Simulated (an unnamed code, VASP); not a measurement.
# How long does r²SCAN take for Mg7Sc?

The system is a crystal of composition Mg7Sc. A run at the r²SCAN level (8 atoms, 6×6×6 k mesh) needed 2.8 min in VASP, with 1 MPI rank on an Intel Xeon Platinum 8559C (Emerald Rapids).

Cell: 8 atoms, space group Fm-3m, edges of 6.375 Å, angles of 60°, 22.90 Å³ per atom. Single point, computed with VASP 6.6.1. Settings: plane waves to 520 eV with PAW (Mg, Sc_sv); a 6×6×6 k mesh; no spin polarisation. r²SCAN took 2.8 min with 1 MPI rank on an Intel Xeon Platinum 8559C (Emerald Rapids). Result: no gap, pressure 0.1 GPa.

The time of r²SCAN includes a first step with PBE, which took 51 s.

The cell is the same as above. Single point with forces, stress, Bader charges and fields on a grid, run with the unnamed code. Settings: plane waves to 420 eV with PAW; an 8×8×8 k mesh; no spin polarisation; PBE on 2 threads of an Intel Xeon at 2.7 GHz. Result: no gap, pressure 0.7 GPa.

Each step of the r²SCAN run was launched with `mpirun -np 1 vasp_std > vasp.out`.

Each time is the wall time of a single run on a shared host, where other jobs can slow it. The unnamed code was a development build of December 2026. The results hold for the settings shown, and need not be converged.
